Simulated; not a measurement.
C27H18N2 at 7 levels of theory: results, times and hardware

C27H18N2 (SMILES CN(C)c1ccc(C#Cc2ccc(C#Cc3ccc(C#CC#N)cc3)cc2)cc1) has 47 atoms, and is taken here as neutral and with spin multiplicity 1. A run at the RPA@PBE/def2-SVP level (496 basis functions) finished in 7.5 s, on one NVIDIA H100 GPU and 2 threads of an AMD EPYC 7R13 (Zen 3), building on an earlier run. Every run below took under ten seconds.

Neighbour distances: C–N 1.17 to 1.45 Å, C–C 1.22 to 1.42 Å, C–H 1.09 to 1.11 Å. Single points, computed with an electronic-structure code. Settings: no search from other starts; started from an earlier run. Each one ran with one NVIDIA H100 GPU and 2 threads of an AMD EPYC 7R13 (Zen 3).

Method      Basis                       Energy (hartree)  Correlation energy (hartree)  HOMO–LUMO gap (eV)  Dipole (D)  Wall time  Notes
PBE-D4      def2-TZVP (1007 functions)  −1148.04415       –                             1.58                11.57       9.0 s      density fitting; also forces
r²SCAN-D4   def2-TZVP (1007 functions)  −1148.79497       –                             1.77                –           8.5 s      density fitting
HF          def2-TZVP (1007 functions)  −1142.02518       –                             8.29                –           4.4 s      density fitting
PBE0-D4     def2-TZVP (1007 functions)  −1148.10343       –                             3.16                –           9.5 s      density fitting
r²SCAN0-D4  def2-TZVP (1007 functions)  −1148.64257       –                             3.29                –           7.5 s      density fitting
MP2         def2-SVP (496 functions)    −1144.59002       −3.79583                      –                   –           8.5 s      29 frozen orbitals
RPA@PBE     def2-SVP (496 functions)    −1146.40969       −5.82844                      –                   –           7.5 s      29 frozen orbitals

No ratio to PBE-D4/def2-TZVP is drawn for the higher levels, since the runs differ in settings.

The RPA@PBE/def2-SVP run was launched with:
    dft run in.yaml --threads 2 --pin off --events-out ev --progress --plain --max-ram 22528MiB --backend cuda --devices 0, --max-vram 18GiB

Each time is the wall time of a single run on a shared host, where other jobs can slow it. Other jobs may have used the GPU too. The times of the program are those of a development build of December 2026. The results hold for the settings shown, and need not be converged.
